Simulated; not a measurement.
# How long does r²SCAN take for AuCdSn?

The system is a crystal of composition AuCdSn. A relaxation of cell and atoms at the r²SCAN level (3 atoms, 12×12×12 k mesh) needed 2.0 min, on 1 thread of an Arm Neoverse V2. Every run below took under five minutes.

Starting cell: 3 atoms, space group F-43m, edges of 4.639 Å, angles of 60°, 23.53 Å³ per atom. Relaxations of cell and atoms, computed with an electronic-structure code. Settings: a 12×12×12 k mesh; no spin polarisation.

| Method | Basis | Relaxed volume (Å³/atom) | Gap (eV) | Wall time | Hardware |
| --- | --- | --- | --- | --- | --- |
| PBE | PAW, 420 eV | 24.42 | none | 73 s | 1 thread, Intel Xeon 6975P-C (Granite Rapids) |
| r²SCAN | PAW, 500 eV | 23.45 | none | 2.0 min | 1 thread, Arm Neoverse V2 |

No cost ratio is given, since the runs differ in hardware and settings.

The r²SCAN run was launched with `dft run input.yaml --threads 1 --pin off --max-ram 2560MiB --backend cpu --events-out ev --progress --plain --runs-dir out`.

Times are wall-clock times, each measured once on a host shared with other jobs, which makes it rough. The times of the program are those of a development build of December 2026. The results hold for the settings shown, and need not be converged.
